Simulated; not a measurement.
# Timings for C4H4F4: HF and r²SCAN

C4H4F4 (SMILES FC=C(CF)C(F)F) has 12 atoms, and is taken here as neutral and with spin multiplicity 1. A run at the r²SCAN-D4/def2-SVP level (132 basis functions) took 1.7 s, on 4 threads of an Arm Neoverse V1. Every run below took under ten seconds.

Neighbour distances: C–F 1.33 to 1.37 Å, C–C 1.32 to 1.51 Å, C–H 1.08 to 1.10 Å. Single points, computed with an electronic-structure code. Each run used 4 threads of an Arm Neoverse V1.
- r²SCAN-D4 (def2-SVP, 132 functions; no search from other starts): 1.7 s; energy −553.48269 hartree
- HF (STO-3G, 44 functions): 0.16 s; energy −544.05045 hartree

No ratio is drawn from the two times, since the runs differ in settings.

The r²SCAN-D4/def2-SVP run was launched with `dft run input.yaml --threads 4 --pin off --max-ram 7830MiB --events-out events.jsonl --progress --plain --runs-dir runs`.

Times are wall-clock times, each measured once on a host shared with other jobs, which makes it rough. The program was a development build of December 2026, and later builds may differ in speed. Unless noted, its times include a search for a lower state from other starts. The results hold for the settings shown, and need not be converged.
